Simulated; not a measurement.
LuF4 at 2 levels of theory: results, times and hardware

The system is a crystal of composition LuF4. A run at the r²SCAN level (10 atoms, 4×4×4 k mesh) needed 3.4 min, on 1 thread of an Intel Xeon 6975P-C (Granite Rapids). Every run below took under five minutes.

Cell: 10 atoms, space group C2/m, edges of 6.060, 6.066 and 7.275 Å, angles of 92.1°, 91.1° and 60°, 23.14 Å³ per atom. Single points, run with an electronic-structure code. Settings: a 4×4×4 k mesh; no spin polarisation. Each one ran with 1 thread of an Intel Xeon 6975P-C (Granite Rapids).

Method  Basis        Gap (eV)  Pressure (GPa)  Largest force (eV/Å)  Wall time  Notes
PBE     PAW, 420 eV  3.55      –               –                     22 s       started from an earlier run; also analysis of states
r²SCAN  PAW, 500 eV  4.19      −1.9            0.665                 3.4 min    also forces, stress, bands on a path, DOS, Bader charges, populations and fields on a grid

No cost ratio is given, since the runs differ in settings. The forces show that the atoms are well away from equilibrium.

The r²SCAN run was launched with:
    dft run input.yaml --threads 1 --pin off --max-ram 2560MiB --backend cpu --events-out ev --progress --plain --runs-dir out

Each time is the wall time of a single run on a host shared with other jobs, which makes it rough. The times of the program are those of a development build of December 2026. Gaps are read on the k mesh, which can miss the band edges. The results hold for the settings shown, and need not be converged.
